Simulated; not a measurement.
# Timings for C4H12MoN2O2: PBE, PBE0 and more

C4H12MoN2O2 has 21 atoms, and is taken here with a charge of −1 and with spin multiplicity 2. A run at the PBE0-D4/def2-TZVPD level (450 basis functions) finished in 13 s, on one NVIDIA H100 GPU and 2 threads of an AMD EPYC 7R13 (Zen 3). Every run below took under a minute.

Neighbour distances: Mo–O 1.72 Å, Mo–N 1.95 Å, C–N 1.45 Å, C–H 1.11 to 1.12 Å. Single points, run with an electronic-structure code. Settings: def2-TZVPD (450 functions); unrestricted; no search from other starts; core potential. Each one ran with one NVIDIA H100 GPU and 2 threads of an AMD EPYC 7R13 (Zen 3).

| Method | Energy (hartree) | Wall time | Notes |
| --- | --- | --- | --- |
| PBE-D4 | −487.67851 | 16 s | started from an earlier run |
| PBE0-D4 | −487.62536 | 13 s |  |
| ωB97M-V | −487.82566 | 28 s | started from an earlier run |

No ratio to PBE-D4 is drawn for PBE0-D4 or ωB97M-V, because of different settings or a start from an earlier run. The highest filled level lies above zero in at least one run, where the extra charge is then held only by the finite basis.

The PBE0-D4 run was launched with `dft run in.yaml --threads 2 --pin off --events-out ev --progress --plain --max-ram 32768MiB --backend cuda --devices 0, --max-vram 18GiB`.

Times are wall-clock times, each measured once on a shared host, where other jobs can slow it. Other jobs may have used the GPU too. The times of the program are those of a development build of December 2026. The results hold for the settings shown, and need not be converged.
